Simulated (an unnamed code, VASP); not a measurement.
# Si12CN15H at 4 levels of theory: results, times and hardware

The system is a supercell of composition Si12CN15H with a charge of −1 per cell. A run at the HSE06 level (29 atoms, 1×1×1 shifted k mesh) needed 43 s in the unnamed code, on 8 threads of an Arm Neoverse N1, building on an earlier run.

Cell: 29 atoms, edges of 7.663, 7.663 and 5.852 Å, angles of 90°, 90° and 120°, 10.26 Å³ per atom. Single points with forces, computed with the unnamed code. Settings: a 1×1×1 shifted k mesh; spin-polarised; total moment held. Hardware for each run: 8 threads of an Arm Neoverse N1.

| Method | Basis | Gap (eV) | Largest force (eV/Å) | Net moment (μB) | Wall time | Notes |
| --- | --- | --- | --- | --- | --- | --- |
| LDA | PAW (an earlier set), 420 eV | 0.91 | 0.114 | 1.00 | 4.4 s |  |
| PBE | PAW (an earlier set), 550 eV | 1.13 | 0.017 | 1.00 | 6.2 s |  |
| r²SCAN | PAW (an earlier set), 500 eV | 1.75 | 0.191 | 1.00 | 10 s |  |
| HSE06 | PAW (an earlier set), 420 eV | 2.47 | 0.247 | 1.00 | 43 s | started from an earlier run; also populations, field gradients and analysis of states |

No ratio to PBE is drawn for r²SCAN or HSE06, since the runs differ in settings. From LDA to HSE06 the gap goes from 0.91 to 2.47 eV.

The cell is the same as above. Single points with forces, stress and populations, computed with VASP 6.6.1. Settings: spin-polarised; total moment held.

| Method | Basis | k mesh | Largest force (eV/Å) | Net moment (μB) | Hardware | Notes |
| --- | --- | --- | --- | --- | --- | --- |
| PBE | PAW (C, H, N, Si), 520 eV | 1×1×1 | 0.647 | 1.00 | 1 MPI rank, Intel Xeon (Emerald Rapids) |  |
| r²SCAN | PAW (C, H, N, Si), 580 eV | 1×1×1 shifted | 0.196 | 1.00 | 1 MPI rank, AMD EPYC (Zen 5) | symmetry off |
| HSE06 | PAW (C, H, N, Si), 520 eV | 1×1×1 shifted | 0.241 | 1.00 | 1 MPI rank, AMD EPYC (Zen 5) | PRECFOCK = Fast; symmetry off; also field gradients |

The HSE06 (unnamed code) run was launched with `dft run input.yaml --threads 8 --pin off --max-ram 19783MiB --backend cpu --events-out ev --progress --plain --runs-dir out`.

Times are wall-clock times, each measured once on a host shared with other jobs, which makes it rough. The times of the unnamed code are those of a development build of December 2026. With spin, its times can include a search for a lower state. Gaps lie between the cell's highest filled and lowest empty level on the k mesh. The 1×1×1 mesh is coarse, and a denser one would cost more. The results hold for the settings shown, and need not be converged.
